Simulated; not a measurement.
# The cost of calculations on Ti3AlC

The system is a crystal of composition Ti3AlC. A relaxation of cell and atoms at the r²SCAN level (5 atoms, 8×8×8 k mesh) took 48 s, on 1 thread of an Intel Xeon at 2.7 GHz. Every run below took under a minute.

Starting cell: 5 atoms, space group Pm-3m, edges of 4.170 Å, angles of 90°, 14.50 Å³ per atom. Relaxations of cell and atoms, computed with an electronic-structure code. Settings: no spin polarisation.
- PBE (plane waves to 420 eV with PAW; 5×5×5 mesh): 3.8 s on 2 threads of an Arm Neoverse V2; relaxed volume 14.60 Å³/atom, no gap
- revPBE (plane waves to 420 eV with PAW; 5×5×5 mesh): 3.7 s on 2 threads of an Arm Neoverse V2; relaxed volume 14.82 Å³/atom, no gap
- r²SCAN (plane waves to 500 eV with PAW; 8×8×8 mesh): 48 s on 1 thread of an Intel Xeon at 2.7 GHz; relaxed volume 14.47 Å³/atom, no gap

No ratio to PBE is drawn for r²SCAN, since the runs differ in hardware and settings.

The r²SCAN run was launched with `dft run input.yaml --threads 1 --pin off --max-ram 2560MiB --backend cpu --events-out ev --progress --plain --runs-dir out`.

Each time is the wall time of a single run on a host shared with other jobs, which makes it rough. The program was a development build of December 2026, and later builds may differ in speed. The results hold for the settings shown, and need not be converged.
